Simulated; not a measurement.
# How long does CCSD(T) take for AlSiH3O2?

AlSiH3O2 has 7 atoms, and is taken here as neutral and with spin multiplicity 1. A run at the CCSD(T)/def2-TZVPP level (188 basis functions) finished in 47 s, on 2 threads of an AMD EPYC 7R43 (Zen 3). Every run below took under a minute.

Neighbour distances: Si–O 1.61 Å, Al–O 1.79 to 2.10 Å, Si–H 1.61 Å, O–H 0.96 to 0.99 Å. Single points, run with an electronic-structure code. Settings: def2-TZVPP (188 functions). Hardware for each run: 2 threads of an AMD EPYC 7R43 (Zen 3).

| Method | Energy (hartree) | Correlation energy (hartree) | HOMO–LUMO gap (eV) | Wall time | Notes |
| --- | --- | --- | --- | --- | --- |
| PBE-D4 | −683.86727 | – | – | 2.5 s |  |
| r²SCAN-D4 | −684.17093 | – | – | 4.2 s |  |
| B3LYP-D4 | −684.36369 | – | – | 3.6 s |  |
| PBE0-D4 | −683.90805 | – | 3.62 | 3.4 s |  |
| ωB97M-V | −684.23216 | – | – | 10 s |  |
| CCSD(T) | −683.16945 | −0.71675 | – | 47 s | 12 frozen orbitals |

At the same numerical settings on the same kind of machine, r²SCAN-D4 took about 1.7 times as long as PBE-D4, ωB97M-V about 4.1 times and CCSD(T) about 19 times.

The CCSD(T) run was launched with `dft run in.yaml --threads 2 --pin off --events-out ev --progress --plain --max-ram 4352MiB`.

Each time is the wall time of a single run on a shared host, where other jobs can slow it. The times of the program are those of a development build of December 2026. Unless noted, its times include a search for a lower state from other starts. The results hold for the settings shown, and need not be converged.
